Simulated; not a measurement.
# How long does PBE0 take for C51H42N2?

C51H42N2 (SMILES CN(C)c1ccc(C=Cc2ccc(C=Cc3ccc(C=Cc4ccc(C=Cc5ccc(C=Cc6ccc(C=CC#N)cc6)cc5)cc4)cc3)cc2)cc1) has 95 atoms, and is taken here as neutral and with spin multiplicity 3, which need not be its ground state. A run at the PBE0-D4/def2-SVP level (952 basis functions) needed 44 s, on one NVIDIA H100 GPU and 4 threads of an AMD EPYC 7R13 (Zen 3). Every run below took under a minute.

Neighbour distances: C–N 1.18 to 1.45 Å, C–C 1.37 to 1.46 Å, C–H 1.10 to 1.11 Å. Single points, computed with an electronic-structure code. Settings: def2-SVP (952 functions); unrestricted; no search from other starts; density fitting. Hardware for each run: one NVIDIA H100 GPU and 4 threads of an AMD EPYC 7R13 (Zen 3).
- PBE-D4 (started from an earlier run): 11 s; energy −2074.11758 hartree
- PBE0-D4: 44 s; energy −2074.26933 hartree

No cost ratio is given, since the runs differ in settings.

The PBE0-D4 run was launched with `dft run in.yaml --threads 4 --pin off --events-out ev --progress --plain --max-ram 66560MiB --backend cuda --devices 0, --max-vram 37GiB`.

Each time is the wall time of a single run on a shared host, where other jobs can slow it. Other jobs may have used the GPU too. The times of the program are those of a development build of December 2026. The results hold for the settings shown, and need not be converged.
